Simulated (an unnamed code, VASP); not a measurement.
# RhBCl6: results and run times by method

The system is a crystal of composition RhBCl6. A relaxation of cell and atoms at the r²SCAN+rVV10 level (8 atoms, 4×4×4 k mesh) took 74 min in VASP, with 1 MPI rank on an Intel Xeon.

Starting cell: 8 atoms, space group R-3m, edges of 5.543 Å, angles of 96.2°, 20.89 Å³ per atom. Relaxation of cell and atoms, computed with VASP 6.6.1. Settings: plane waves to 550 eV with PAW (B, Cl, Rh_pv); a 4×4×4 k mesh; no spin polarisation. r²SCAN+rVV10 took 74 min with 1 MPI rank on an Intel Xeon. Result: relaxed volume 21.62 Å³/atom, no gap.

The time of r²SCAN+rVV10 includes a first relaxation with PBE, which took 12 min.

Starting cell: 8 atoms, space group P1, edges of 5.550, 5.477 and 5.556 Å, angles of 98.2°, 96.2° and 96.7°, 20.59 Å³ per atom. Relaxation of cell and atoms, computed with the unnamed code. Further output: fields on a grid. Settings: plane waves to 420 eV with PAW; a 4×4×4 k mesh; no spin polarisation; PBEsol. Result: relaxed volume 23.27 Å³/atom, gap 0.39 eV.

Each step of the r²SCAN+rVV10 run was launched with `mpirun -np 1 vasp_std > vasp.out`.

Each time is the wall time of a single run on a shared host, where other jobs can slow it. The unnamed code was a development build of December 2026. Gaps are read on the k mesh, which can miss the band edges. Results belong to these settings; their convergence is not shown here.
